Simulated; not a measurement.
# How long does CCSD(T) take for C3H4FGa?

C3H4FGa (SMILES F[C]12[CH2][Ga]1[CH2]2) has 9 atoms, and is taken here as neutral and with spin multiplicity 1. A run at the CCSD(T)/def2-SVP level (108 basis functions) finished in 11 s, on 2 threads of an Intel Xeon Platinum 8488C (Sapphire Rapids).

Neighbour distances: Ga–C 2.38 to 2.40 Å, C–F 1.36 Å, C–C 1.40 Å, C–H 1.08 to 1.09 Å. Single points, run with an electronic-structure code. Each run used 2 threads of an Intel Xeon Platinum 8488C (Sapphire Rapids).

| Method | Basis | Energy (hartree) | Correlation energy (hartree) | Wall time | Notes |
| --- | --- | --- | --- | --- | --- |
| MP2 | def2-TZVPP (228 functions) | −2139.61821 | −0.95503 | 6.0 s | 13 frozen orbitals |
| CCSD(T) | def2-SVP (108 functions) | −2139.00007 | −0.84312 | 11 s | 13 frozen orbitals |

No cost ratio is given, since the runs differ in settings.

Another geometry was used too. Neighbour distances: Ga–C 2.31 to 2.47 Å, C–F 1.41 Å, C–C 1.39 Å, C–H 1.08 Å. Single point, computed with an electronic-structure code. Settings: def2-SVP (108 functions); no search from other starts. r²SCAN-D4 took 1.6 s on 2 threads of an Intel Xeon Platinum 8488C (Sapphire Rapids). Result: energy −2140.84816 hartree.

The CCSD(T)/def2-SVP run was launched with `dft run input.yaml --threads 2 --pin off --max-ram 4350MiB --events-out events.jsonl --progress --plain --runs-dir runs`.

Times are wall-clock times, each measured once on a shared host, where other jobs can slow it. The times of the program are those of a development build of December 2026. Unless noted, its times include a search for a lower state from other starts. The results hold for the settings shown, and need not be converged.
